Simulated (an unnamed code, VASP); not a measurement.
# What r²SCAN cost for Ga2AlP3

The system is a crystal of composition Ga2AlP3. A relaxation of cell and atoms at the r²SCAN+rVV10 level (6 atoms, 12×12×4 k mesh) needed 87 min in VASP, with 1 MPI rank on an AMD EPYC (Zen 5).

Starting cell: 6 atoms, space group P-3m1, edges of 3.554, 3.554 and 8.978 Å, angles of 90°, 90° and 120°, 16.37 Å³ per atom. Relaxation of cell and atoms, computed with VASP 6.6.1. Settings: plane waves to 550 eV with PAW (Al, Ga_d, P); a 12×12×4 k mesh; no spin polarisation. r²SCAN+rVV10 took 87 min with 1 MPI rank on an AMD EPYC (Zen 5). Result: relaxed volume 16.45 Å³/atom, no gap.

The time of r²SCAN+rVV10 includes a first relaxation with PBE, which took 15 min.

Starting cell: 6 atoms, space group P1, edges of 3.543, 3.501 and 9.031 Å, angles of 90.2°, 89.7° and 120.8°, 16.04 Å³ per atom. Relaxation of cell and atoms, run with the unnamed code. Settings: plane waves to 420 eV with PAW; a 6×6×2 k mesh; no spin polarisation; PBEsol. Result: relaxed volume 16.37 Å³/atom, no gap.

Each step of the r²SCAN+rVV10 run was launched with `mpirun -np 1 vasp_std > vasp.out`.

Times are wall-clock times, each measured once on a host shared with other jobs, which makes it rough. Results belong to these settings; their convergence is not shown here.
